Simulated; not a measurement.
How long does HSE06 take for Zn32Se31Cl?

The system is a supercell of composition Zn32Se31Cl with a charge of −1 per cell. A run at the HSE06 level (64 atoms, 1×1×1 shifted k mesh) took 64 s, on one NVIDIA GB300 GPU and 8 threads of an Arm Neoverse V2. Every run below took under five minutes.

Cell: 64 atoms, edges of 11.267 Å, angles of 90°, 22.35 Å³ per atom. Single point with forces, populations and analysis of states, run with an electronic-structure code. Settings: plane waves to 420 eV with PAW; a 1×1×1 shifted k mesh; no spin polarisation; symmetry off. HSE06 took 64 s on one NVIDIA GB300 GPU and 8 threads of an Arm Neoverse V2. Result: largest force 0.067 eV/Å.

At one k point in this cell, the results of HSE06 may be off.

Starting cell: 64 atoms, edges of 11.267 Å, angles of 90°, 22.35 Å³ per atom. Its atoms' positions may differ from those above. Relaxation of the atoms, run with an electronic-structure code. Further output: populations. Settings: plane waves to 420 eV with PAW; a 1×1×1 shifted k mesh; no spin polarisation; symmetry off. PBEsol took 6.8 s on one NVIDIA GB300 GPU and 8 threads of an Arm Neoverse V2. Result: gap 0.36 eV.

The HSE06 run was launched with:
    dft run in.yaml --threads 8 --pin off --max-ram 118750MiB --runs-dir r --events-out ev --progress --plain --backend cuda --devices 0,

Each time is the wall time of a single run on a host shared with other jobs, which makes it rough. Other jobs may have used the GPU too. The program was a development build of December 2026, and later builds may differ in speed. Gaps lie between the cell's highest filled and lowest empty level on the k mesh. Results belong to these settings; their convergence is not shown here.
